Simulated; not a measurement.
# Timings for CHI3: HF and r²SCAN

CHI3 (SMILES I.I[C]I) has 5 atoms, and is taken here as neutral and with spin multiplicity 1. A run at the r²SCAN-D4/def2-SVP level (97 basis functions) finished in 4.2 s, on 1 thread of an Arm Neoverse V2. Every run below took under ten seconds.

Neighbour distances: C–I 2.08 Å, I–H 1.57 Å. No bond of normal length joins CI2 and HI, which come within 2.93 Å. Single points, run with an electronic-structure code. Each one ran with 1 thread of an Arm Neoverse V2.
- r²SCAN-D4 (def2-SVP, 97 functions; no search from other starts; core potential): 4.2 s; energy −931.96980 hartree
- HF (STO-3G, 87 functions): 3.9 s; energy −20589.89685 hartree

No ratio is drawn from the two times, since the runs differ in settings.

The r²SCAN-D4/def2-SVP run was launched with `dft run input.yaml --threads 1 --pin off --max-ram 2610MiB --events-out events.jsonl --progress --plain --runs-dir runs`.

Times are wall-clock times, each measured once on a host shared with other jobs, which makes it rough. The times of the program are those of a development build of December 2026. Unless noted, its times include a search for a lower state from other starts. Results belong to these settings; their convergence is not shown here.
